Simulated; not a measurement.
# How long does r²SCAN take for Rb2ScAgF6?

The system is a crystal of composition Rb2ScAgF6. A run at the r²SCAN level (10 atoms, 6×6×6 k mesh) needed 60 s, on 2 threads of an Arm Neoverse N1.

Cell: 10 atoms, space group Fm-3m, edges of 6.354 Å, angles of 60°, 18.14 Å³ per atom. Single points with forces and stress, computed with an electronic-structure code. Settings: no spin polarisation.
- PBE (plane waves to 420 eV with PAW; 4×4×4 mesh): 2.1 s on 2 threads of an Arm Neoverse V2; gap 3.26 eV, pressure −0.2 GPa, largest force 0.079 eV/Å
- r²SCAN (plane waves to 500 eV with PAW; 6×6×6 mesh; also Bader charges and fields on a grid): 60 s on 2 threads of an Arm Neoverse N1; gap 3.80 eV, pressure −2.8 GPa, largest force 0.146 eV/Å

No cost ratio is given, since the runs differ in hardware and settings.

The r²SCAN run was launched with `dft run input.yaml --threads 2 --pin off --max-ram 4096MiB --backend cpu --events-out ev --progress --plain --runs-dir out`.

Each time is the wall time of a single run on a host shared with other jobs, which makes it rough. The times of the program are those of a development build of December 2026. Gaps are read on the k mesh, which can miss the band edges. Results belong to these settings; their convergence is not shown here.
